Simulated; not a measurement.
# The cost of calculations on Si12CHO23

The system is a supercell of composition Si12CHO23 with a charge of +1 per cell. A run at the HSE06 level (37 atoms, 1×1×1 shifted k mesh) needed 16 s, on 8 threads of an Intel Xeon Platinum 8375C (Ice Lake), building on an earlier run. Every run below took under a minute.

Cell: 37 atoms, edges of 7.454, 7.454 and 10.042 Å, angles of 70.3°, 70.3° and 71.4°, 13.00 Å³ per atom. Single points with forces, run with an electronic-structure code. Settings: a 1×1×1 shifted k mesh; no spin polarisation. Each one ran with 8 threads of an Intel Xeon Platinum 8375C (Ice Lake).

| Method | Basis | Gap (eV) | Largest force (eV/Å) | Wall time | Notes |
| --- | --- | --- | --- | --- | --- |
| LDA | PAW (an earlier set), 420 eV | 0.91 | 0.449 | 2.3 s |  |
| PBE | PAW (an earlier set), 550 eV | 0.94 | 0.015 | 3.1 s |  |
| r²SCAN | PAW (an earlier set), 500 eV | 1.34 | 0.502 | 4.1 s |  |
| HSE06 | PAW (an earlier set), 420 eV | 2.48 | 0.991 | 16 s | started from an earlier run; also populations and analysis of states |

No ratio to PBE is drawn for r²SCAN or HSE06, since the runs differ in settings. From LDA to HSE06 the gap goes from 0.91 to 2.48 eV.

The HSE06 run was launched with `dft run input.yaml --threads 8 --pin off --max-ram 18841MiB --backend cpu --events-out ev --progress --plain --runs-dir out`.

Each time is the wall time of a single run on a shared host, where other jobs can slow it. The times of the program are those of a development build of December 2026. Gaps lie between the cell's highest filled and lowest empty level on the k mesh. The 1×1×1 mesh is coarse, and a denser one would cost more. The results hold for the settings shown, and need not be converged.
